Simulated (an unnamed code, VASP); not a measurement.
# Si2F at 2 levels of theory: results, times and hardware

The system is a crystal of composition Si2F. A relaxation of cell and atoms at the r²SCAN level (3 atoms, 6×6×5 k mesh) finished in 43 min in VASP, with 1 MPI rank on an Intel Xeon Platinum 8259CL (Cascade Lake).

Starting cell: 3 atoms, space group P6/mmm, edges of 3.470, 3.470 and 3.735 Å, angles of 90°, 90° and 60°, 12.98 Å³ per atom. Relaxation of cell and atoms, run with VASP 6.6.1. Settings: plane waves to 600 eV with PAW (F, Si); a 6×6×5 k mesh; no spin polarisation. r²SCAN took 43 min with 1 MPI rank on an Intel Xeon Platinum 8259CL (Cascade Lake). Result: relaxed volume 13.67 Å³/atom, no gap.

The time of r²SCAN includes a first step with PBE, which took 30 s.

Starting cell: 3 atoms, space group P6/mmm, edges of 4.121, 4.121 and 2.877 Å, angles of 90°, 90° and 120°, 14.10 Å³ per atom. Relaxation of cell and atoms, run with the unnamed code. Settings: plane waves to 420 eV with PAW; a 12×12×16 k mesh; no spin polarisation. PBE result: relaxed volume 13.91 Å³/atom, no gap.

Each step of the r²SCAN run was launched with `mpirun -np 1 vasp_std > vasp.out`.

Each time is the wall time of a single run on a shared host, where other jobs can slow it. The unnamed code was a development build of December 2026. The results hold for the settings shown, and need not be converged.
